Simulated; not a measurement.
# Timings for Cd12Zn4Te16: PBEsol and HSE06

The system is an interface cell of composition Cd12Zn4Te16. A run at the HSE06 level (32 atoms, 4×4×1 k mesh) needed 52 s, on one NVIDIA GB200 GPU and 8 threads of an Arm Neoverse V2. Every run below took under a minute.

Cell: 32 atoms, edges of 4.289, 4.289 and 54.333 Å, angles of 90°. Single point with forces, populations and analysis of states, computed with an electronic-structure code. Settings: plane waves to 420 eV with PAW; a 4×4×1 k mesh; no spin polarisation. HSE06 took 52 s on one NVIDIA GB200 GPU and 8 threads of an Arm Neoverse V2. Result: gap 1.60 eV, largest force 0.035 eV/Å.

Another structure of this composition, at the start: 32 atoms, edges of 4.289, 4.289 and 52.973 Å, angles of 90°. Relaxation of the atoms and part of the cell, run with an electronic-structure code. Further output: populations. Settings: plane waves to 420 eV with PAW; a 6×6×1 k mesh; no spin polarisation. PBEsol took 15 s on one NVIDIA GB200 GPU and 8 threads of an Arm Neoverse V2. Result: gap 0.61 eV.

The HSE06 run was launched with `dft run in.yaml --threads 8 --pin off --max-ram 118750MiB --runs-dir r --events-out ev --progress --plain --backend cuda --devices 0, --max-vram 170GiB`.

Times are wall-clock times, each measured once on a host shared with other jobs, which makes it rough. Other jobs may have used the GPU too. The program was a development build of December 2026, and later builds may differ in speed. Gaps lie between the cell's highest filled and lowest empty level on the k mesh. Results belong to these settings; their convergence is not shown here.
